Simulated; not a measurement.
# The cost of calculations on Tl3H3

Tl3H3 has 6 atoms, and is taken here with a charge of +1 and with spin multiplicity 2. A run at the PBE0-D4/def2-TZVP level (168 basis functions) took 10 s, on 4 threads of an Arm Neoverse N1, building on an earlier run.

Neighbour distances: Tl–Tl 3.41 to 3.49 Å, Tl–H 2.09 Å. No bond of normal length joins Tl3H, H and H, which come within 2.22 Å. Single points, computed with an electronic-structure code. Settings: def2-TZVP (168 functions); unrestricted; no search from other starts; core potential; started from an earlier run. Each run used 4 threads of an Arm Neoverse N1.
- PBE-D4: 6.5 s; energy −519.21400 hartree
- r²SCAN-D4: 13 s; energy −519.33943 hartree
- PBE0-D4: 10 s; energy −519.09503 hartree

No ratio to PBE-D4 is drawn for r²SCAN-D4 or PBE0-D4, because of a start from an earlier run.

The PBE0-D4 run was launched with `dft run in.yaml --threads 4 --pin off --events-out ev --progress --plain --max-ram 3916MiB`.

Each time is the wall time of a single run on a host shared with other jobs, which makes it rough. The program was a development build of December 2026, and later builds may differ in speed. The results hold for the settings shown, and need not be converged.
